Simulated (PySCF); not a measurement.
# The cost of calculations on C5H10P2Se

C5H10P2Se (SMILES C=CP(=[Se])(C=C)CP) has 18 atoms, and is taken here as neutral and with spin multiplicity 1. An NMR calculation at the PBE0/pcSseg-1 level (224 basis functions) finished in 46 s in PySCF, on 1 thread of an AMD EPYC 7R43 (Zen 3).

Neighbour distances include: P–Se 2.10 Å, C–P 1.81 to 1.87 Å, C–C 1.33 Å, P–H 1.43 Å. NMR calculations, computed with PySCF 2.14.0 (with in-house routines). Settings: pcSseg-1 (224 functions); density fitting. Hardware for each run: 1 thread of an AMD EPYC 7R43 (Zen 3).

| Method | Mean C shielding (ppm) | Mean H shielding (ppm) | HOMO–LUMO gap (eV) | Wall time | Notes |
| --- | --- | --- | --- | --- | --- |
| PBE0 | 65.9 | 26.25 | 5.20 | 46 s | continuum solvent, cyclohexane |
| WP04 | 55.8 | 26.96 | 3.94 | 47 s |  |

No cost ratio is given, since the runs differ in settings.

Each time is the wall time of a single run on a shared host, where other jobs can slow it. Results belong to these settings; their convergence is not shown here.
